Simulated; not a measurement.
# What PBE and HSE06 cost for Cs

The system is Cs in a periodic box. A run at the HSE06-D3(BJ) level (1 atom, 1×1×1 k mesh) needed 20 s, on one NVIDIA H100 GPU and 2 threads of an AMD EPYC 7R13 (Zen 3). Every run below took under a minute.

Cell: 1 atom, edges of 10.500, 11.000 and 11.500 Å, angles of 90°. Single points, run with an electronic-structure code. Settings: a 1×1×1 k mesh; spin-polarised. Each one ran with one NVIDIA H100 GPU and 2 threads of an AMD EPYC 7R13 (Zen 3).

| Method | Basis | Gap (eV) | Net moment (μB) | Wall time | Notes |
| --- | --- | --- | --- | --- | --- |
| LDA | PAW, 420 eV | 0.45 | 1.00 | 12 s | also forces |
| PBE | PAW, 420 eV | 0.76 | 1.00 | 15 s | also forces |
| r²SCAN | PAW, 500 eV | 1.06 | 1.00 | 20 s | also forces |
| HSE06-D3(BJ) | PAW, 420 eV | – | 1.00 | 20 s |  |

No ratio to PBE is drawn for r²SCAN or HSE06-D3(BJ), since the runs differ in settings.

Each time is the wall time of a single run on a shared host, where other jobs can slow it. Other jobs may have used the GPU too. The program was a development build of December 2026, and later builds may differ in speed. Gaps lie between the cell's highest filled and lowest empty level on the k mesh. Results belong to these settings; their convergence is not shown here.
